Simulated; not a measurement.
# Tl2H3: results and run times by method

Tl2H3 has 5 atoms, and is taken here with a charge of −1 and with spin multiplicity 1. A run at the CCSD(T)/def2-TZVPPD level (163 basis functions) took 33 s, on 4 threads of an Arm Neoverse V1, building on an earlier run. Every run below took under a minute.

Neighbour distances: Tl–Tl 3.18 Å, Tl–H 2.18 Å. Single points, computed with an electronic-structure code. Settings: no search from other starts; core potential. Hardware for each run: 4 threads of an Arm Neoverse V1.

| Method | Basis | Energy (hartree) | Correlation energy (hartree) | HOMO–LUMO gap (eV) | Wall time | Notes |
| --- | --- | --- | --- | --- | --- | --- |
| BLYP-D4 | def2-TZVPD (139 functions) | −346.81994 | – | 2.57 | 1.5 s | started from an earlier run |
| revPBE-D4 | def2-TZVPD (139 functions) | −347.03601 | – | 2.54 | 1.2 s | started from an earlier run |
| B97M-V | def2-TZVPD (139 functions) | −346.86035 | – | 2.58 | 4.8 s | started from an earlier run |
| r²SCAN-D4 | def2-TZVPD (139 functions) | −347.01550 | – | 3.32 | 3.1 s | started from an earlier run |
| LC-ωPBE | def2-TZVPD (139 functions) | −346.89478 | – | 6.40 | 1.5 s | started from an earlier run |
| PBE0-D4 | def2-TZVPD (139 functions) | −346.85019 | – | 3.68 | 1.5 s | started from an earlier run |
| r²SCANh-D4 | def2-TZVPD (139 functions) | −346.96580 | – | 3.77 | 3.1 s | started from an earlier run |
| B2PLYP | def2-mTZVP (81 functions) | −346.20653 | – | – | 3.4 s | 8 frozen orbitals |
| MP2 | def2-TZVPD (139 functions) | −345.54145 | −0.80012 | – | 1.4 s | 8 frozen orbitals; started from an earlier run |
| RPA@PBE | def2-TZVPD (139 functions) | −345.75882 | −1.06383 | – | 2.9 s | 8 frozen orbitals; started from an earlier run |
| CCSD(T) | def2-TZVPPD (163 functions) | −345.53655 | −0.79475 | – | 33 s | 8 frozen orbitals; started from an earlier run |

No ratio to BLYP-D4/def2-TZVPD is drawn for the higher levels, because of different settings or a start from an earlier run.

The CCSD(T)/def2-TZVPPD run was launched with `dft run in.yaml --threads 4 --pin off --events-out ev --progress --plain --max-ram 3916MiB`.

Each time is the wall time of a single run on a shared host, where other jobs can slow it. The times of the program are those of a development build of December 2026. The results hold for the settings shown, and need not be converged.
